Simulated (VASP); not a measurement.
# What PBE and HSE06 cost for RaH2

The system is a crystal of composition RaH2. A run at the HSE06 level (3 atoms, 4×4×4 k mesh) finished in 99 s in VASP, with 1 MPI rank on an Intel Xeon.

Cell: 3 atoms, space group Fm-3m, edges of 4.633 Å, angles of 60°, 23.44 Å³ per atom. Single points, computed with VASP 6.6.1. Settings: no spin polarisation. Each run used 1 MPI rank on an Intel Xeon.
- PBE (plane waves to 500 eV with PAW (H, Ra_sv); 10×10×10 mesh): 52 s; gap 1.63 eV, pressure −0.1 GPa
- r²SCAN (plane waves to 550 eV with PAW (H, Ra_sv); 10×10×10 mesh): 2.0 min; gap 1.92 eV, pressure 0.0 GPa
- HSE06 (plane waves to 400 eV with PAW (H, Ra_sv); 4×4×4 mesh): 99 s; gap 2.51 eV, pressure −0.5 GPa

No ratio to PBE is drawn for r²SCAN or HSE06, since the runs differ in settings. The times of r²SCAN and HSE06 include a first step with PBE, which took 30 s and 9.4 s.

Each step of the HSE06 run was launched with `mpirun -np 1 vasp_std > vasp.out`.

Each time is the wall time of a single run on a host shared with other jobs, which makes it rough. Gaps are read on the k mesh, which can miss the band edges. The results hold for the settings shown, and need not be converged.
